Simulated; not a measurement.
Ca32O33: results and run times by method

The system is a supercell of composition Ca32O33 with a charge of +1 per cell. A run at the HSE06 level (65 atoms, 1×1×1 shifted k mesh) needed 40 s, on one NVIDIA GB200 GPU and 8 threads of an Arm Neoverse V2. Every run below took under five minutes.

Cell: 65 atoms, edges of 9.535 Å, angles of 90°, 13.34 Å³ per atom. Single points with forces, populations and analysis of states, run with an electronic-structure code. Settings: a 1×1×1 shifted k mesh; spin-polarised; symmetry off.

Method  Basis        Gap (eV)  Largest force (eV/Å)  Net moment (μB)  Wall time  Hardware
LDA     PAW, 420 eV  none      0.283                 1.00             7.0 s      1 × NVIDIA H100 + 2 threads, AMD EPYC 7R13 (Zen 3)
PBE     PAW, 420 eV  0.02      0.282                 1.00             7.5 s      1 × NVIDIA H100 + 2 threads, AMD EPYC 7R13 (Zen 3)
r²SCAN  PAW, 500 eV  0.13      0.374                 1.00             16 s       1 × NVIDIA H100 + 2 threads, AMD EPYC 7R13 (Zen 3)
HSE06   PAW, 420 eV  0.75      2.295                 1.00             40 s       1 × NVIDIA GB200 + 8 threads, Arm Neoverse V2
PBE0    PAW, 420 eV  1.47      2.418                 1.00             1.7 min    1 × NVIDIA H100 + 2 threads, AMD EPYC 7R13 (Zen 3)

No ratio to PBE is drawn for r²SCAN, HSE06 or PBE0, because of different hardware or settings or searches for a lower state. The gap is 0.73 eV wider with HSE06 than with PBE.

The HSE06 run was launched with:
    dft run in.yaml --threads 8 --pin off --max-ram 118750MiB --runs-dir r --events-out ev --progress --plain --backend cuda --devices 0, --max-vram 170GiB

Each time is the wall time of a single run on a shared host, where other jobs can slow it. Other jobs may have used the GPU too. The program was a development build of December 2026, and later builds may differ in speed. With spin, its times can include a search for a lower state. Gaps lie between the cell's highest filled and lowest empty level on the k mesh. The 1×1×1 mesh is coarse, and a denser one would cost more. The results hold for the settings shown, and need not be converged.
